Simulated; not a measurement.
Timings for CH7BFN: PBE and PBE0

CH7BFN has 11 atoms, and is taken here as neutral and with spin multiplicity 1. A geometry optimisation at the PBE0/6-31G* level (74 basis functions) took 43 s, on 1 thread of an Arm Neoverse V2. Every run below took under a minute.

Neighbour distances at the start include: B–F 1.33 Å, C–N 1.45 Å, N–H 1.01 to 1.04 Å, C–H 1.09 to 1.10 Å. No bond of normal length joins BH2F and CH5N, which come within 2.13 Å. Geometry optimisation, run with an electronic-structure code. Settings: 6-31G* (74 functions). PBE0 took 43 s on 1 thread of an Arm Neoverse V2. Result: energy −221.56359 hartree, dipole 5.60 D.

Neighbour distances at the start include: B–F 1.34 Å, C–N 1.47 Å, N–H 1.03 to 1.04 Å, C–H 1.10 to 1.11 Å. No bond of normal length joins BH2F and CH5N, which come within 2.13 Å. Geometry optimisation, computed with an electronic-structure code. Settings: 6-31G* (74 functions). PBE took 54 s on 1 thread of an Arm Neoverse V1. Result: energy −221.53605 hartree, dipole 5.50 D.

The PBE0 run was launched with:
    dft run input.yaml --threads 1 --pin off --max-ram 2048MiB --backend cpu --events-out ev --progress --plain --runs-dir out

Each time is the wall time of a single run on a host shared with other jobs, which makes it rough. The times of the program are those of a development build of December 2026. Unless noted, its times include a search for a lower state from other starts. Results belong to these settings; their convergence is not shown here.
